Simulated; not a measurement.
# The cost of calculations on Al2BiF3

The system is a crystal of composition Al2BiF3. A run at the r²SCAN level (6 atoms, 12×12×6 k mesh) finished in 20 s, on 1 thread of an Intel Xeon 6975P-C (Granite Rapids). Every run below took under five minutes.

Cell: 6 atoms, space group P6mm, edges of 4.954, 4.954 and 6.361 Å, angles of 90°, 90° and 120°, 22.53 Å³ per atom. Single points with forces and stress, run with an electronic-structure code. Settings: a 12×12×6 k mesh; no spin polarisation. Each run used 1 thread of an Intel Xeon 6975P-C (Granite Rapids).

| Method | Basis | Gap (eV) | Pressure (GPa) | Largest force (eV/Å) | Wall time | Notes |
| --- | --- | --- | --- | --- | --- | --- |
| PBE | PAW, 420 eV | 0.35 | 0.0 | 0.005 | 1.7 min | also bands on a path, DOS, Bader charges and populations |
| r²SCAN | PAW, 500 eV | 0.46 | −2.4 | 0.603 | 20 s |  |

No ratio is drawn from the two times, since the runs differ in settings.

The r²SCAN run was launched with `dft run input.yaml --threads 1 --pin off --max-ram 2560MiB --backend cpu --events-out ev --progress --plain --runs-dir out`.

Times are wall-clock times, each measured once on a shared host, where other jobs can slow it. The program was a development build of December 2026, and later builds may differ in speed. Gaps are read on the k mesh, which can miss the band edges. The results hold for the settings shown, and need not be converged.
